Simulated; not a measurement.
# Cd7S6Cl2: results and run times by method

Cd7S6Cl2 has 15 atoms, and is taken here with a charge of −1 and with spin multiplicity 2. A run at the PBE0-D4/def2-TZVP level (576 basis functions) needed 9.0 s, on one NVIDIA H100 GPU and 2 threads of an AMD EPYC 7R13 (Zen 3). Every run below took under a minute.

Neighbour distances: Cd–Cd 3.19 to 3.59 Å, Cd–Cl 2.45 to 2.62 Å, Cd–S 2.32 to 2.92 Å. Single points, run with an electronic-structure code. Settings: def2-TZVP (576 functions); unrestricted; no search from other starts; density fitting; core potential. Hardware for each run: one NVIDIA H100 GPU and 2 threads of an AMD EPYC 7R13 (Zen 3).

| Method | Energy (hartree) | Wall time | Notes |
| --- | --- | --- | --- |
| PBE-D4 | −4483.34933 | 6.5 s | started from an earlier run |
| CAM-B3LYP-D4 | −4484.54545 | 11 s | started from an earlier run |
| PBE0-D4 | −4483.53569 | 9.0 s |  |

No ratio to PBE-D4 is drawn for CAM-B3LYP-D4 or PBE0-D4, because of different settings or a start from an earlier run.

The PBE0-D4 run was launched with `dft run in.yaml --threads 2 --pin off --events-out ev --progress --plain --max-ram 22528MiB --backend cuda --devices 0, --max-vram 18GiB`.

Each time is the wall time of a single run on a host shared with other jobs, which makes it rough. Other jobs may have used the GPU too. The times of the program are those of a development build of December 2026. Results belong to these settings; their convergence is not shown here.
